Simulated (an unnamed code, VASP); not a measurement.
# What r²SCAN cost for Mg3

The system is a slab of composition Mg3. A run at the r²SCAN level (3 atoms, 12×12×1 k mesh) finished in 9.6 s in the unnamed code, on 2 threads of an Intel Xeon Platinum 8488C (Sapphire Rapids).

Starting cell: 3 atoms, edges of 3.210, 3.210 and 20.138 Å, angles of 90°, 90° and 120°. Relaxation of the atoms, run with VASP 6.6.1. Settings: plane waves to 520 eV with PAW (Mg); a 12×12×1 k mesh; no spin polarisation; PBE. Result: no gap.

Another structure of this composition: 3 atoms, edges of 3.183, 3.183 and 25.177 Å, angles of 90°, 90° and 120°. Single point with forces and fields on a grid, run with the unnamed code. Settings: plane waves to 500 eV with PAW; a 12×12×1 k mesh; no spin polarisation. r²SCAN took 9.6 s on 2 threads of an Intel Xeon Platinum 8488C (Sapphire Rapids). Result: no gap, largest force 0.169 eV/Å.

The r²SCAN run was launched with `dft run input.yaml --threads 2 --pin off --max-ram 5120MiB --backend cpu --events-out ev --progress --plain --runs-dir out`.

Times are wall-clock times, each measured once on a shared host, where other jobs can slow it. The unnamed code was a development build of December 2026, and later builds may differ in speed. Results belong to these settings; their convergence is not shown here.
